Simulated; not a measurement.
# PHS at 10 levels of theory: results, times and hardware

PHS has 3 atoms, and is taken here as neutral and with spin multiplicity 3, which need not be its ground state. A run at the CCSD(T)/def2-QZVPP level (170 basis functions) took 17 s, on 4 threads of an Arm Neoverse V1. Every run below took under a minute.

Neighbour distances: P–S 1.92 Å, P–H 1.44 Å. Single points, computed with an electronic-structure code. Settings: unrestricted.

| Method | Basis | Energy (hartree) | Correlation energy (hartree) | Wall time | Hardware | Notes |
| --- | --- | --- | --- | --- | --- | --- |
| BLYP | def2-QZVPP (170 functions) | −740.14465 | – | 3.7 s | 1 thread, Arm Neoverse V1 |  |
| PBE | def2-QZVPP (170 functions) | −739.81328 | – | 3.6 s | 1 thread, Arm Neoverse V1 |  |
| B97M-V | def2-QZVPP (170 functions) | −739.94423 | – | 15 s | 1 thread, Arm Neoverse V1 |  |
| r²SCAN | def2-QZVPP (170 functions) | −740.08750 | – | 10 s | 1 thread, Arm Neoverse V1 |  |
| HF | def2-QZVPP (170 functions) | −738.86026 | – | 9.5 s | 1 thread, Arm Neoverse V1 |  |
| B3LYP | def2-QZVPP (170 functions) | −740.17574 | – | 5.5 s | 1 thread, Arm Neoverse V1 |  |
| PBE0 | def2-QZVPP (170 functions) | −739.86826 | – | 6.5 s | 1 thread, Arm Neoverse V1 |  |
| ωB97M-V | def2-QZVPP (170 functions) | −740.08468 | – | 18 s | 1 thread, Arm Neoverse V1 |  |
| B2PLYP | def2-QZVPP (170 functions) | −739.89088 | – | 11 s | 1 thread, Arm Neoverse V1 | 10 frozen orbitals |
| CCSD(T) | def2-TZVPP (98 functions) | −739.17407 | −0.33533 | 8.5 s | 1 × NVIDIA H100 + 2 threads, AMD EPYC 7R13 (Zen 3) | 10 frozen orbitals |
| CCSD(T) | def2-QZVPP (170 functions) | −739.22011 | −0.35984 | 17 s | 4 threads, Arm Neoverse V1 | 10 frozen orbitals |

No ratio to PBE/def2-QZVPP is drawn for the higher levels, because of different hardware or settings or searches for a lower state.

The CCSD(T)/def2-QZVPP run was launched with `dft run in.yaml --threads 4 --pin off --events-out ev --progress --plain --max-ram 9574MiB`.

Times are wall-clock times, each measured once on a host shared with other jobs, which makes it rough. Other jobs may have used the GPU too. The times of the program are those of a development build of December 2026. Unless noted, its times include a search for a lower state from other starts. Results belong to these settings; their convergence is not shown here.
